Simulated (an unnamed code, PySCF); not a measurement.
C7H10N at 4 levels of theory: results, times and hardware

C7H10N (SMILES Cc1ccccc1[NH3+]) has 18 atoms, and is taken here with a charge of +1 and with spin multiplicity 1. A run at the CCSD(T)/def2-SVP level (162 basis functions) finished in 53 s in the unnamed code, on 4 threads of an Arm Neoverse V1.

Neighbour distances: C–N 1.49 Å, C–C 1.39 to 1.51 Å, N–H 1.03 Å, C–H 1.09 to 1.10 Å. Single points, computed with the unnamed code. Each run used 4 threads of an Arm Neoverse V1.

Method   Basis                       Energy (hartree)  Correlation energy (hartree)  Wall time  Notes
MP2      def2-TZVPP (388 functions)  −326.57750        −1.33037                      14 s       8 frozen orbitals
CCSD(T)  def2-SVP (162 functions)    −326.09504        −1.20281                      53 s       8 frozen orbitals

No ratio is drawn from the two times, since the runs differ in settings.

Another geometry was used too. Neighbour distances: C–N 1.47 Å, C–C 1.34 to 1.49 Å, N–H 1.00 to 1.05 Å, C–H 1.05 to 1.17 Å. The geometry need not be a minimum. NMR calculation, run with PySCF 2.14.0 (with in-house routines). Settings: pcSseg-1 (186 functions); density fitting; PBE0. Result: mean C shielding 68.2 ppm, mean H shielding 25.59 ppm, HOMO–LUMO gap 6.63 eV.

Another geometry was used too. Neighbour distances: C–N 1.49 Å, C–C 1.38 to 1.50 Å, N–H 1.03 Å, C–H 1.08 to 1.09 Å. Single point, run with the unnamed code. Settings: def2-SVP (162 functions); no search from other starts. r²SCAN-D4 took 2.2 s on 4 threads of an Arm Neoverse V1. Result: energy −326.84450 hartree.

The CCSD(T)/def2-SVP run was launched with:
    dft run input.yaml --threads 4 --pin off --max-ram 7830MiB --events-out events.jsonl --progress --plain --runs-dir runs

Times are wall-clock times, each measured once on a shared host, where other jobs can slow it. The unnamed code was a development build of December 2026, and later builds may differ in speed. Unless noted, its times include a search for a lower state from other starts. Results belong to these settings; their convergence is not shown here.
